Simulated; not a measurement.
# ZnAlHClF: results and run times by method

ZnAlHClF (SMILES [F][Al]([Cl])[ZnH]) has 5 atoms, and is taken here as neutral and with spin multiplicity 1. A geometry optimisation at the B3LYP/def2-SVPD level (116 basis functions) finished in 1.9 min, on 2 threads of an Intel Xeon Platinum 8375C (Ice Lake).

Neighbour distances at the start: Zn–Al 2.12 Å, Al–Cl 2.20 Å, Al–F 1.81 Å, Zn–H 0.29 Å. Geometry optimisations, computed with an electronic-structure code.
- PBE-D4 (def2-SVP, 86 functions): 37 s on 2 threads of an Arm Neoverse V2; energy −2581.35216 hartree, dipole 3.68 D
- B3LYP (def2-SVPD, 116 functions): 1.9 min on 2 threads of an Intel Xeon Platinum 8375C (Ice Lake); energy −2582.15267 hartree, dipole 1.38 D

No ratio is drawn from the two times, since the runs differ in hardware and settings.

The B3LYP/def2-SVPD run was launched with `dft run input.yaml --threads 2 --pin off --max-ram 3072MiB --backend cpu --events-out ev --progress --plain --runs-dir out`.

Times are wall-clock times, each measured once on a host shared with other jobs, which makes it rough. The program was a development build of December 2026, and later builds may differ in speed. Unless noted, its times include a search for a lower state from other starts. The results hold for the settings shown, and need not be converged.
